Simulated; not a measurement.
What PBE and PBE0 cost for Be7O8

Be7O8 has 15 atoms, and is taken here with a charge of −1 and with spin multiplicity 2. A run at the PBE0-D4/def2-TZVP level (381 basis functions) needed 67 s, on 4 threads of an Arm Neoverse V2. Every run below took under five minutes.

Neighbour distances: O–O 1.55 Å, Be–O 1.43 to 1.67 Å, Be–Be 2.22 to 2.36 Å. Single points, run with an electronic-structure code. Settings: def2-TZVP (381 functions); unrestricted; no search from other starts. Each run used 4 threads of an Arm Neoverse V2.

Method   Energy (hartree)  Wall time  Notes
PBE-D4   −705.33174        21 s       started from an earlier run
LC-ωPBE  −705.61763        32 s       started from an earlier run
PBE0-D4  −705.32595        67 s

No ratio to PBE-D4 is drawn for LC-ωPBE or PBE0-D4, because of different settings or a start from an earlier run. The highest filled level lies above zero in at least one run, where the extra charge is then held only by the finite basis.

The PBE0-D4 run was launched with:
    dft run in.yaml --threads 4 --pin off --events-out ev --progress --plain --max-ram 6963MiB

Each time is the wall time of a single run on a shared host, where other jobs can slow it. The program was a development build of December 2026, and later builds may differ in speed. Results belong to these settings; their convergence is not shown here.
